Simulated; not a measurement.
# What HF and r²SCAN cost for CH6AlGaGe

CH6AlGaGe has 10 atoms, and is taken here as neutral and with spin multiplicity 1. A run at the r²SCAN-D4/def2-SVP level (126 basis functions) took 2.6 s, on 2 threads of an Arm Neoverse V2.

Neighbour distances include: Al–Ge 2.94 Å, Ga–Al 2.58 Å, Ge–C 1.87 Å, Ga–C 2.42 Å. Single points, computed with an electronic-structure code. Hardware for each run: 2 threads of an Arm Neoverse V2.

| Method | Basis | Energy (hartree) | Wall time | Notes |
| --- | --- | --- | --- | --- |
| r²SCAN-D4 | def2-SVP (126 functions) | −4285.22737 | 2.6 s | no search from other starts |
| HF | STO-3G (56 functions) | −4232.35494 | 1.2 s |  |

No cost ratio is given, since the runs differ in settings.

The r²SCAN-D4/def2-SVP run was launched with `dft run input.yaml --threads 2 --pin off --max-ram 4350MiB --events-out events.jsonl --progress --plain --runs-dir runs`.

Times are wall-clock times, each measured once on a shared host, where other jobs can slow it. The times of the program are those of a development build of December 2026. Unless noted, its times include a search for a lower state from other starts. The results hold for the settings shown, and need not be converged.
